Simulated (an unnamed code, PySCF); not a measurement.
# How long does PBE0 take for C4H7BF2O2?

C4H7BF2O2 (SMILES FC(F)C1CCOBO1) has 16 atoms, and is taken here as neutral and with spin multiplicity 1. An NMR calculation at the PBE0/pcSseg-1 level (188 basis functions) took 28 s in PySCF, on 1 thread of an Arm Neoverse V2.

Neighbour distances include: C–F 1.35 to 1.36 Å, C–O 1.41 Å, B–O 1.35 to 1.36 Å, C–C 1.53 to 1.54 Å. NMR calculations, run with PySCF 2.14.0 (with in-house routines). Settings: density fitting. Each run used 1 thread of an Arm Neoverse V2.

| Method | Basis | Mean C shielding (ppm) | Mean H shielding (ppm) | HOMO–LUMO gap (eV) | Wall time | Notes |
| --- | --- | --- | --- | --- | --- | --- |
| revPBE | def2-SVPD (248 functions) | 119.4 | 28.04 | 6.75 | 45 s |  |
| CAM-B3LYP | STO-3G (52 functions) | 180.6 | 30.44 | 12.34 | 6.8 s | continuum solvent, tetrahydrofuran; also field gradients |
| PBE0 | pcSseg-1 (188 functions) | 112.8 | 27.92 | 9.36 | 28 s | also field gradients and fields on a grid |

No ratio to revPBE/def2-SVPD is drawn for CAM-B3LYP/STO-3G or PBE0/pcSseg-1, since the runs differ in settings.

Neighbour distances include: C–F 1.35 to 1.36 Å, C–O 1.41 Å, B–O 1.35 to 1.36 Å, C–C 1.53 to 1.54 Å. Single point, run with the unnamed code. Settings: def2-SVP (161 functions); no search from other starts; r²SCAN-D4 on 4 threads of an AMD EPYC 9R45 (Zen 5). Result: energy −531.04319 hartree.

The r²SCAN-D4/def2-SVP run was launched with `dft run input.yaml --threads 4 --pin off --max-ram 7830MiB --events-out events.jsonl --progress --plain --runs-dir runs`.

Times are wall-clock times, each measured once on a shared host, where other jobs can slow it. Results belong to these settings; their convergence is not shown here.
